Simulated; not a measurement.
# The cost of calculations on B4F

B4F has 5 atoms, and is taken here with a charge of −1 and with spin multiplicity 1. A run at the CCSD(T)/def2-TZVPPD level (188 basis functions) needed 42 s, on 4 threads of an Arm Neoverse V1, building on an earlier run.

Neighbour distances: B–F 1.32 Å, B–B 1.52 to 1.66 Å. Single points, run with an electronic-structure code. Settings: no search from other starts; started from an earlier run. Each run used 4 threads of an Arm Neoverse V1.

| Method | Basis | Energy (hartree) | Correlation energy (hartree) | HOMO–LUMO gap (eV) | Wall time | Notes |
| --- | --- | --- | --- | --- | --- | --- |
| PBE-D4 | def2-TZVPD (188 functions) | −198.92898 | – | 0.68 | 2.8 s | also forces |
| B97M-V | def2-TZVPD (188 functions) | −199.19419 | – | 1.15 | 8.0 s |  |
| r²SCAN-D4 | def2-TZVPD (188 functions) | −199.06245 | – | 0.99 | 4.1 s |  |
| HSE06-D4 | def2-TZVPD (188 functions) | −198.91785 | – | 1.82 | 3.4 s |  |
| PBE0-D4 | def2-TZVPD (188 functions) | −198.92763 | – | 2.59 | 3.3 s |  |
| CCSD(T) | def2-TZVPPD (188 functions) | −198.75049 | −0.69106 | – | 42 s | 5 frozen orbitals |

No ratio to PBE-D4/def2-TZVPD is drawn for the higher levels, since the runs differ in settings. The highest filled level lies above zero in at least one run, where the extra charge is then held only by the finite basis.

The CCSD(T)/def2-TZVPPD run was launched with `dft run in.yaml --threads 4 --pin off --events-out ev --progress --plain --max-ram 3916MiB`.

Each time is the wall time of a single run on a host shared with other jobs, which makes it rough. The times of the program are those of a development build of December 2026. Results belong to these settings; their convergence is not shown here.
